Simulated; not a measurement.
# The cost of calculations on AuCl

The system is a crystal of composition AuCl. A run at the HSE06 level (8 atoms, 4×4×2 k mesh) needed 88 s, on 4 threads of an Arm Neoverse V2. Every run below took under ten minutes.

Cell: 8 atoms, space group P4_2/ncm, edges of 4.226, 4.226 and 10.866 Å, angles of 90°, 24.26 Å³ per atom. Single points with forces, stress and bands on a path, run with an electronic-structure code. Settings: no spin polarisation. Each run used 4 threads of an Arm Neoverse V2.
- PBE (plane waves to 420 eV with PAW; 6×6×2 mesh): 7.8 s; gap 1.84 eV, pressure 3.1 GPa, largest force 0.116 eV/Å
- r²SCAN (plane waves to 500 eV with PAW; 6×6×2 mesh): 7.8 s; gap 2.15 eV, pressure 1.2 GPa, largest force 0.021 eV/Å
- HSE06 (plane waves to 420 eV with PAW; 4×4×2 mesh; also fields on a grid): 88 s; gap 2.94 eV, pressure 2.1 GPa, largest force 0.221 eV/Å
- PBE0 (plane waves to 420 eV with PAW; 4×4×2 mesh): 95 s; gap 3.67 eV, pressure 2.1 GPa, largest force 0.209 eV/Å

No ratio to PBE is drawn for r²SCAN, HSE06 or PBE0, since the runs differ in settings.

Starting cell: 8 atoms, space group P4_2/ncm, edges of 4.272, 4.272 and 11.558 Å, angles of 90°, 26.37 Å³ per atom. Relaxations of cell and atoms, run with an electronic-structure code. Settings: a 6×6×4 k mesh; no spin polarisation.
- PBE (plane waves to 420 eV with PAW): 4.2 min on 1 thread of an AMD EPYC 7R43 (Zen 3); relaxed volume 31.01 Å³/atom, gap 2.04 eV
- r²SCAN (plane waves to 500 eV with PAW; also fields on a grid): 5.7 min on 1 thread of an Arm Neoverse V1; relaxed volume 26.19 Å³/atom, gap 2.21 eV

No ratio is drawn from the two times, since the runs differ in hardware and settings.

The HSE06 run was launched with `dft run input.yaml --threads 4 --pin off --max-ram 5529MiB --backend cpu --events-out ev --progress --plain --runs-dir out`.

Each time is the wall time of a single run on a shared host, where other jobs can slow it. The times of the program are those of a development build of December 2026. Gaps are read on the k mesh, which can miss the band edges. Results belong to these settings; their convergence is not shown here.
